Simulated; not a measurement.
# The cost of calculations on C10H22FeO4

C10H22FeO4 has 37 atoms, and is taken here as neutral and with spin multiplicity 3, which need not be its ground state. A run at the RPA@PBE/def2-SVP level (337 basis functions) needed 9.5 s, on one NVIDIA H100 GPU and 2 threads of an AMD EPYC 7R13 (Zen 3), building on an earlier run. Every run below took under a minute.

Neighbour distances: Fe–O 1.84 to 1.92 Å, C–O 1.40 to 1.44 Å, C–C 1.53 to 1.54 Å, C–H 1.10 to 1.11 Å. Single points, computed with an electronic-structure code. Settings: unrestricted; no search from other starts; started from an earlier run. Hardware for each run: one NVIDIA H100 GPU and 2 threads of an AMD EPYC 7R13 (Zen 3).

| Method | Basis | Energy (hartree) | Correlation energy (hartree) | Wall time | Notes |
| --- | --- | --- | --- | --- | --- |
| BLYP-D4 | def2-TZVP (611 functions) | −1959.10564 | – | 23 s | density fitting |
| PBE-D4 | def2-TZVP (611 functions) | −1958.17612 | – | 21 s | density fitting |
| r²SCAN-D4 | def2-TZVP (611 functions) | −1958.84910 | – | 23 s | density fitting |
| HSE06-D4 | def2-TZVP (611 functions) | −1958.18364 | – | 18 s | density fitting |
| LC-ωPBE | def2-TZVP (611 functions) | −1958.62344 | – | 14 s | density fitting |
| PBE0-D4 | def2-TZVP (611 functions) | −1958.23057 | – | 21 s | density fitting |
| MP2 | def2-SVP (337 functions) | −1955.15697 | −2.47175 | 8.5 s | 19 frozen orbitals |
| RPA@PBE | def2-SVP (337 functions) | −1956.50171 | −4.06021 | 9.5 s | 19 frozen orbitals |

No ratio to PBE-D4/def2-TZVP is drawn for the higher levels, because of different settings or a start from an earlier run. ⟨S²⟩ of the unrestricted determinant reaches 2.20, against 2.00 for a pure spin state.

The RPA@PBE/def2-SVP run was launched with `dft run in.yaml --threads 2 --pin off --events-out ev --progress --plain --max-ram 32768MiB --backend cuda --devices 0, --max-vram 18GiB`.

Times are wall-clock times, each measured once on a host shared with other jobs, which makes it rough. Other jobs may have used the GPU too. The program was a development build of December 2026, and later builds may differ in speed. The results hold for the settings shown, and need not be converged.
